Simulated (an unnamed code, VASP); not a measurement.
# What r²SCAN cost for RbHg

The system is a crystal of composition RbHg. A relaxation of cell and atoms at the r²SCAN level (4 atoms, 10×10×10 k mesh) needed 2.4 min in the unnamed code, on 1 thread of an Arm Neoverse V2.

Starting cell: 4 atoms, space group Fd-3m, edges of 5.447 Å, angles of 60°, 28.57 Å³ per atom. Relaxation of cell and atoms, computed with the unnamed code. Further output: fields on a grid. Settings: plane waves to 500 eV with PAW; a 10×10×10 k mesh; no spin polarisation. r²SCAN took 2.4 min on 1 thread of an Arm Neoverse V2. Result: relaxed volume 38.10 Å³/atom, no gap.

Another cell: 4 atoms, space group Fd-3m, edges of 6.209 Å, angles of 60°, 42.32 Å³ per atom. Single point with fields on a grid, run with VASP 6.6.1. Settings: plane waves to 500 eV with PAW (Hg, Rb_sv); a 10×10×10 k mesh; no spin polarisation; PBE. Result: no gap, pressure 0.0 GPa.

The r²SCAN run was launched with `dft run input.yaml --threads 1 --pin off --max-ram 2560MiB --backend cpu --events-out ev --progress --plain --runs-dir out`.

Each time is the wall time of a single run on a shared host, where other jobs can slow it. The unnamed code was a development build of December 2026, and later builds may differ in speed. Results belong to these settings; their convergence is not shown here.
